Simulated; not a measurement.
# What LDA and CCSD(T) cost for Si2H5SOF

Si2H5SOF (SMILES O[SiH](F)S[SiH3]) has 10 atoms, and is taken here as neutral and with spin multiplicity 1. A run at the CCSD(T)/def2-TZVPP level (258 basis functions) needed 3.1 min, on 4 threads of an Arm Neoverse V2.

Neighbour distances include: Si–S 2.12 to 2.15 Å, Si–F 1.60 Å, Si–O 1.62 Å, Si–H 1.47 to 1.48 Å. Single points, computed with an electronic-structure code. Each one ran with 4 threads of an Arm Neoverse V2.

| Method | Basis | Energy (hartree) | Correlation energy (hartree) | HOMO–LUMO gap (eV) | Dipole (D) | Wall time | Notes |
| --- | --- | --- | --- | --- | --- | --- | --- |
| LDA | def2-TZVPP (258 functions) | −1150.64703 | – | 5.50 | – | 1.5 s |  |
| BLYP-D4 | def2-TZVPP (258 functions) | −1155.52171 | – | 5.58 | – | 2.5 s |  |
| B97M-V | def2-TZVPP (258 functions) | −1155.23194 | – | 6.29 | – | 11 s |  |
| r²SCAN-D4 | def2-TZVPP (258 functions) | −1155.38648 | – | 6.36 | 0.83 | 6.5 s | also forces |
| HSE06-D4 | def2-TZVPP (258 functions) | −1154.95714 | – | 6.97 | – | 4.3 s |  |
| PBE0-D4 | def2-TZVPP (258 functions) | −1154.98573 | – | 7.74 | – | 4.1 s |  |
| r²SCANh-D4 | def2-TZVPP (258 functions) | −1155.37209 | – | 7.10 | – | 7.0 s |  |
| B2PLYP | def2-TZVPP (258 functions) | −1155.07150 | – | – | – | 6.5 s | 17 frozen orbitals |
| MP2 | def2-QZVPP (474 functions) | −1153.93807 | −0.98942 | – | – | 25 s | 17 frozen orbitals |
| RPA@PBE | def2-TZVPP (258 functions) | −1154.32971 | −1.49242 | – | – | 6.0 s | 17 frozen orbitals |
| CCSD(T) | def2-TZVPP (258 functions) | −1153.89899 | −0.98870 | – | – | 3.1 min | 17 frozen orbitals |

On like hardware and at like settings, B2PLYP/def2-TZVPP took about 4.3 times as long as LDA/def2-TZVPP, RPA@PBE/def2-TZVPP about 4.0 times and CCSD(T)/def2-TZVPP about 120 times. No ratio to LDA/def2-TZVPP is drawn for r²SCAN-D4/def2-TZVPP or MP2/def2-QZVPP, since the runs differ in settings.

The CCSD(T)/def2-TZVPP run was launched with `dft run in.yaml --threads 4 --pin off --events-out ev --progress --plain --max-ram 10444MiB`.

Times are wall-clock times, each measured once on a shared host, where other jobs can slow it. The program was a development build of December 2026, and later builds may differ in speed. Unless noted, its times include a search for a lower state from other starts. The results hold for the settings shown, and need not be converged.
